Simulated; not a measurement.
# Rb2HfCl6: results and run times by method

The system is a crystal of composition Rb2HfCl6. A run at the r²SCAN level (9 atoms, 6×6×6 k mesh) took 11 min, on 1 thread of an Intel Xeon at 2.5 GHz (Skylake/Cascade Lake).

Cell: 9 atoms, space group Fm-3m, edges of 7.390 Å, angles of 60°, 31.68 Å³ per atom. Single points, computed with an electronic-structure code. Settings: a 6×6×6 k mesh; no spin polarisation. Each run used 1 thread of an Intel Xeon at 2.5 GHz (Skylake/Cascade Lake).

| Method | Basis | Gap (eV) | Pressure (GPa) | Largest force (eV/Å) | Wall time | Notes |
| --- | --- | --- | --- | --- | --- | --- |
| PBE | PAW, 420 eV | 4.17 | – | – | 91 s | started from an earlier run; also analysis of states |
| r²SCAN | PAW, 500 eV | 4.61 | −1.1 | 0.103 | 11 min | also forces, stress, bands on a path, DOS, Bader charges, populations and fields on a grid |

No ratio is drawn from the two times, since the runs differ in settings.

The r²SCAN run was launched with `dft run input.yaml --threads 1 --pin off --max-ram 2560MiB --backend cpu --events-out ev --progress --plain --runs-dir out`.

Each time is the wall time of a single run on a shared host, where other jobs can slow it. The program was a development build of December 2026, and later builds may differ in speed. Gaps are read on the k mesh, which can miss the band edges. Results belong to these settings; their convergence is not shown here.
